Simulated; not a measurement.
Timings for Ca31TaO32: PBEsol and HSE06

The system is a supercell of composition Ca31TaO32. A run at the HSE06 level (64 atoms, 1×1×1 shifted k mesh) took 41 s, on one NVIDIA GB200 GPU and 8 threads of an Arm Neoverse V2. Every run below took under a minute.

Cell: 64 atoms, edges of 9.535 Å, angles of 90°, 13.55 Å³ per atom. Single point with forces, populations and analysis of states, computed with an electronic-structure code. Settings: plane waves to 420 eV with PAW; a 1×1×1 shifted k mesh; spin-polarised; symmetry off; total moment held. HSE06 took 41 s on one NVIDIA GB200 GPU and 8 threads of an Arm Neoverse V2. Result: gap 0.82 eV, largest force 0.704 eV/Å, net moment 1.00 μB.

The forces show that the atoms are well away from equilibrium.

Starting cell: 64 atoms, edges of 9.535 Å, angles of 90°, 13.55 Å³ per atom. Its atoms' positions may differ from those above. Relaxation of the atoms, computed with an electronic-structure code. Further output: populations. Settings: plane waves to 420 eV with PAW; a 1×1×1 shifted k mesh; spin-polarised; symmetry off. PBEsol took 5.6 s on one NVIDIA GB200 GPU and 8 threads of an Arm Neoverse V2. Result: gap 0.60 eV, net moment 3.00 μB.

The HSE06 run was launched with:
    dft run in.yaml --threads 8 --pin off --max-ram 118750MiB --runs-dir r --events-out ev --progress --plain --backend cuda --devices 0, --max-vram 170GiB

Times are wall-clock times, each measured once on a host shared with other jobs, which makes it rough. Other jobs may have used the GPU too. The program was a development build of December 2026, and later builds may differ in speed. With spin, its times can include a search for a lower state. Gaps lie between the cell's highest filled and lowest empty level on the k mesh. Results belong to these settings; their convergence is not shown here.
